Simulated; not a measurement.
# What PBE and r²SCAN cost for BaCa2Ti3O9

The system is a crystal of composition BaCa2Ti3O9. A relaxation of cell and atoms at the r²SCAN level (15 atoms, 6×6×4 k mesh) needed 93 s, on 2 threads of an Intel Xeon 6975P-C (Granite Rapids).

Starting cell: 15 atoms, space group P-3m1, edges of 5.514, 5.514 and 6.754 Å, angles of 90°, 90° and 120°, 11.86 Å³ per atom. Relaxation of cell and atoms, computed with an electronic-structure code. Settings: plane waves to 500 eV with PAW; a 6×6×4 k mesh; no spin polarisation. r²SCAN took 93 s on 2 threads of an Intel Xeon 6975P-C (Granite Rapids). Result: relaxed volume 11.90 Å³/atom, gap 2.24 eV.

Starting cell: 15 atoms, space group P-3m1, edges of 5.555, 5.555 and 6.803 Å, angles of 90°, 90° and 120°, 12.12 Å³ per atom. Relaxation of cell and atoms, computed with an electronic-structure code. Settings: plane waves to 420 eV with PAW; a 6×6×4 k mesh; no spin polarisation. PBE took 3.5 min on 2 threads of an Intel Xeon at 2.5 GHz (Skylake/Cascade Lake). Result: relaxed volume 12.16 Å³/atom, gap 1.83 eV.

The r²SCAN run was launched with `dft run input.yaml --threads 2 --pin off --max-ram 5120MiB --backend cpu --events-out ev --progress --plain --runs-dir out`.

Times are wall-clock times, each measured once on a host shared with other jobs, which makes it rough. The times of the program are those of a development build of December 2026. Gaps are read on the k mesh, which can miss the band edges. The results hold for the settings shown, and need not be converged.
